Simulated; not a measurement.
# Ba2OsH6: results and run times by method

The system is a crystal of composition Ba2OsH6. A relaxation of cell and atoms at the r²SCAN level (9 atoms, 6×6×6 k mesh) finished in 38 s, on 1 thread of an Intel Xeon at 2.7 GHz.

Starting cell: 9 atoms, space group Fm-3m, edges of 5.722 Å, angles of 60°, 14.72 Å³ per atom. Relaxations of cell and atoms, run with an electronic-structure code. Settings: no spin polarisation.

| Method | Basis | k mesh | Relaxed volume (Å³/atom) | Gap (eV) | Wall time | Hardware | Notes |
| --- | --- | --- | --- | --- | --- | --- | --- |
| PBE | PAW, 420 eV | 6×6×6 | 14.66 | 1.95 | 13 s | 1 thread, Arm Neoverse V2 |  |
| PBEsol | PAW, 420 eV | 4×4×4 | 14.01 | 1.88 | 3.2 s | 4 threads, Arm Neoverse V2 | also fields on a grid |
| r²SCAN | PAW, 500 eV | 6×6×6 | 14.53 | 2.25 | 38 s | 1 thread, Intel Xeon at 2.7 GHz |  |

No ratio to PBE is drawn for r²SCAN, since the runs differ in hardware and settings.

The r²SCAN run was launched with `dft run input.yaml --threads 1 --pin off --max-ram 2560MiB --backend cpu --events-out ev --progress --plain --runs-dir out`.

Times are wall-clock times, each measured once on a shared host, where other jobs can slow it. The program was a development build of December 2026, and later builds may differ in speed. Gaps are read on the k mesh, which can miss the band edges. The results hold for the settings shown, and need not be converged.
